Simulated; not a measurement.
# Ta4: results and run times by method

Ta4 has 4 atoms, and is taken here with a charge of +1 and with spin multiplicity 4, which need not be its ground state. A run at the RPA@PBE/def2-TZVP level (160 basis functions) took 9.5 s, on 4 threads of an Arm Neoverse V2, building on an earlier run.

Neighbour distances: Ta–Ta 2.51 to 2.90 Å. Single points, run with an electronic-structure code. Settings: def2-TZVP (160 functions); unrestricted; no search from other starts; core potential; started from an earlier run. Hardware for each run: 4 threads of an Arm Neoverse V2.

| Method | Energy (hartree) | Correlation energy (hartree) | Wall time | Notes |
| --- | --- | --- | --- | --- |
| BLYP-D4 | −227.62399 | – | 7.0 s |  |
| PBE-D4 | −227.82776 | – | 6.0 s |  |
| r²SCAN-D4 | −227.75838 | – | 18 s |  |
| HF | −225.03052 | – | 9.5 s |  |
| HSE06-D4 | −227.59317 | – | 8.5 s |  |
| PBE0-D4 | −227.59112 | – | 12 s |  |
| r²SCANh-D4 | −227.65973 | – | 38 s |  |
| MP2 | −226.39113 | −1.36061 | 8.0 s | no frozen orbitals |
| RPA@PBE | −226.87236 | −1.98173 | 9.5 s | no frozen orbitals |

No ratio to PBE-D4 is drawn for the higher levels, because of a start from an earlier run. ⟨S²⟩ of the unrestricted determinant reaches 6.61, against 3.75 for a pure spin state.

The RPA@PBE run was launched with `dft run in.yaml --threads 4 --pin off --events-out ev --progress --plain --max-ram 3916MiB`.

Times are wall-clock times, each measured once on a host shared with other jobs, which makes it rough. The times of the program are those of a development build of December 2026. The results hold for the settings shown, and need not be converged.
